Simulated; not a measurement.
# The cost of calculations on MoSF4

MoSF4 has 6 atoms, and is taken here as neutral and with spin multiplicity 1. A run at the r²SCAN-D4/def2-SVP level (105 basis functions) took 3.3 s, on 2 threads of an Arm Neoverse V1. Every run below took under ten seconds.

Neighbour distances: Mo–S 2.34 Å, Mo–F 1.70 to 1.78 Å, S–F 1.68 Å. Single points, run with an electronic-structure code. Each run used 2 threads of an Arm Neoverse V1.

| Method | Basis | Energy (hartree) | HOMO–LUMO gap (eV) | Wall time | Notes |
| --- | --- | --- | --- | --- | --- |
| r²SCAN-D4 | def2-SVP (105 functions) | −865.20336 | 1.05 | 3.3 s | no search from other starts; core potential |
| HF | STO-3G (56 functions) | −4721.33317 | – | 0.87 s |  |

No ratio is drawn from the two times, since the runs differ in settings.

The r²SCAN-D4/def2-SVP run was launched with `dft run input.yaml --threads 2 --pin off --max-ram 5220MiB --events-out events.jsonl --progress --plain --runs-dir runs`.

Each time is the wall time of a single run on a shared host, where other jobs can slow it. The times of the program are those of a development build of December 2026. Unless noted, its times include a search for a lower state from other starts. Results belong to these settings; their convergence is not shown here.
